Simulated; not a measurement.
The cost of calculations on C3H8Si2

C3H8Si2 (SMILES C=C=C[SiH2][SiH3]) has 13 atoms, and is taken here as neutral and with spin multiplicity 1. A run at the CCSD(T)/def2-TZVPP level (289 basis functions) needed 3.4 min, on 4 threads of an Arm Neoverse V1. Every run below took under five minutes.

Neighbour distances include: Si–Si 2.34 Å, Si–C 1.86 Å, C–C 1.30 Å, Si–H 1.49 Å. Single points, run with an electronic-structure code. Hardware for each run: 4 threads of an Arm Neoverse V1.

Method     Basis                       Energy (hartree)  Correlation energy (hartree)  HOMO–LUMO gap (eV)  Dipole (D)  Wall time  Notes
PBE-D4     def2-TZVPP (289 functions)  −697.65405        –                             4.98                0.61        3.0 s      also forces
r²SCAN-D4  def2-TZVPP (289 functions)  −697.98591        –                             5.39                0.62        5.5 s      also forces
PBE0-D4    def2-TZVPP (289 functions)  −697.72514        –                             6.99                –           3.8 s
ωB97M-V    def2-TZVPP (289 functions)  −697.99736        –                             11.02               0.64        15 s       also forces
ωB97X-V    def2-TZVPP (289 functions)  −697.98286        –                             11.37               –           10 s
B2PLYP     def2-TZVPP (289 functions)  −697.75563        –                             –                   –           7.0 s      13 frozen orbitals
MP2        def2-QZVPP (551 functions)  −696.92139        −0.76946                      –                   –           35 s       13 frozen orbitals
CCSD(T)    def2-TZVPP (289 functions)  −696.94924        −0.82014                      –                   –           3.4 min    13 frozen orbitals

On like hardware and at like settings, r²SCAN-D4/def2-TZVPP took about 1.8 times as long as PBE-D4/def2-TZVPP, and ωB97M-V/def2-TZVPP about 4.8 times. No ratio to PBE-D4/def2-TZVPP is drawn for the other higher levels, since the runs differ in settings.

The CCSD(T)/def2-TZVPP run was launched with:
    dft run in.yaml --threads 4 --pin off --events-out ev --progress --plain --max-ram 10444MiB

Each time is the wall time of a single run on a shared host, where other jobs can slow it. The program was a development build of December 2026, and later builds may differ in speed. Unless noted, its times include a search for a lower state from other starts. Results belong to these settings; their convergence is not shown here.
